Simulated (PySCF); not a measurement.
# The cost of calculations on C4H9Ga

C4H9Ga (SMILES [GaH2][CH2]C1CC1) has 14 atoms, and is taken here as neutral and with spin multiplicity 1. A TDDFT calculation at the PBE0/def2-SVPD level (190 basis functions) needed 27 s in PySCF, on 1 thread of an Arm Neoverse V1. Every run below took under a minute.

Neighbour distances: Ga–C 2.04 Å, C–C 1.50 to 1.52 Å, Ga–H 1.58 to 1.59 Å, C–H 1.08 to 1.10 Å. TDDFT calculation with polarisability and fields on a grid, computed with PySCF 2.14.0 (with in-house routines). Settings: def2-SVPD (190 functions); density fitting. PBE0 (6 singlets and 2 triplets) took 27 s on 1 thread of an Arm Neoverse V1. Result: lowest singlet excitation 4.42 eV, HOMO–LUMO gap 5.72 eV.

Neighbour distances: Ga–C 2.04 Å, C–C 1.50 to 1.52 Å, Ga–H 1.58 to 1.59 Å, C–H 1.08 to 1.10 Å. Single point, computed with PySCF 2.14.0 (with in-house routines). Settings: def2-TZVP (226 functions); density fitting. TPSS took 36 s on 1 thread of an Arm Neoverse V1. Result: energy −2082.71647 hartree, HOMO–LUMO gap 3.87 eV, dipole 1.09 D.

Times are wall-clock times, each measured once on a shared host, where other jobs can slow it. Results belong to these settings; their convergence is not shown here.
